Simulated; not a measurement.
# C3H3BFNO at 3 levels of theory: results, times and hardware

C3H3BFNO (SMILES Bc1cnc(F)o1) has 10 atoms, and is taken here as neutral and with spin multiplicity 1. A run at the CCSD(T)/def2-SVP level (113 basis functions) needed 22 s, on 2 threads of an AMD EPYC 7R43 (Zen 3).

Neighbour distances include: C–F 1.30 Å, C–O 1.32 to 1.41 Å, C–N 1.30 to 1.37 Å, C–C 1.38 Å. Single points, computed with an electronic-structure code. Hardware for each run: 2 threads of an AMD EPYC 7R43 (Zen 3).

| Method | Basis | Energy (hartree) | Correlation energy (hartree) | Wall time | Notes |
| --- | --- | --- | --- | --- | --- |
| MP2 | def2-TZVPP (259 functions) | −370.12619 | −1.22547 | 9.6 s | 7 frozen orbitals |
| CCSD(T) | def2-SVP (113 functions) | −369.51020 | −1.04648 | 22 s | 7 frozen orbitals |

No ratio is drawn from the two times, since the runs differ in settings.

Another geometry was used too. Neighbour distances include: C–F 1.31 Å, C–O 1.32 to 1.38 Å, C–N 1.29 to 1.36 Å, C–C 1.38 Å. Single point, run with an electronic-structure code. Settings: def2-SVP (113 functions); no search from other starts. r²SCAN-D4 took 2.1 s on 2 threads of an AMD EPYC 7R43 (Zen 3). Result: energy −370.28540 hartree, HOMO–LUMO gap 4.07 eV.

The CCSD(T)/def2-SVP run was launched with `dft run input.yaml --threads 2 --pin off --max-ram 5220MiB --events-out events.jsonl --progress --plain --runs-dir runs`.

Each time is the wall time of a single run on a host shared with other jobs, which makes it rough. The program was a development build of December 2026, and later builds may differ in speed. Unless noted, its times include a search for a lower state from other starts. Results belong to these settings; their convergence is not shown here.
